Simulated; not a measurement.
C4H12Zr at 8 levels of theory: results, times and hardware

C4H12Zr has 17 atoms, and is taken here with a charge of +1 and with spin multiplicity 2. A run at the CCSD(T)/def2-TZVPP level (348 basis functions) finished in 85 s, on one NVIDIA H100 GPU and 2 threads of an AMD EPYC 7R13 (Zen 3).

Neighbour distances: Zr–C 2.22 Å, C–H 1.10 Å. Single points, computed with an electronic-structure code. Settings: unrestricted; core potential. Each one ran with one NVIDIA H100 GPU and 2 threads of an AMD EPYC 7R13 (Zen 3).

Method     Basis                       Energy (hartree)  Correlation energy (hartree)  Wall time  Notes
PBE-D4     def2-TZVPP (348 functions)  −206.21906        –                             20 s
r²SCAN-D4  def2-TZVPP (348 functions)  −206.35317        –                             25 s
B3LYP-D4   def2-TZVPP (348 functions)  −206.47395        –                             27 s
PBE0-D4    def2-TZVPP (348 functions)  −206.20903        –                             25 s
ωB97M-V    def2-TZVPP (348 functions)  −206.20315        –                             21 s
B2PLYP     def2-TZVPP (348 functions)  −206.15850        –                             27 s       4 frozen orbitals
MP2        def2-QZVPP (669 functions)  −205.87323        −1.13485                      25 s       4 frozen orbitals
CCSD(T)    def2-TZVPP (348 functions)  −205.87820        −1.15193                      85 s       4 frozen orbitals

No ratio to PBE-D4/def2-TZVPP is drawn for the higher levels, because of different settings or searches for a lower state.

The CCSD(T)/def2-TZVPP run was launched with:
    dft run in.yaml --threads 2 --pin off --events-out ev --progress --plain --max-ram 22528MiB --backend cuda --devices 0, --max-vram 18GiB

Times are wall-clock times, each measured once on a host shared with other jobs, which makes it rough. Other jobs may have used the GPU too. The times of the program are those of a development build of December 2026. Unless noted, its times include a search for a lower state from other starts. Results belong to these settings; their convergence is not shown here.
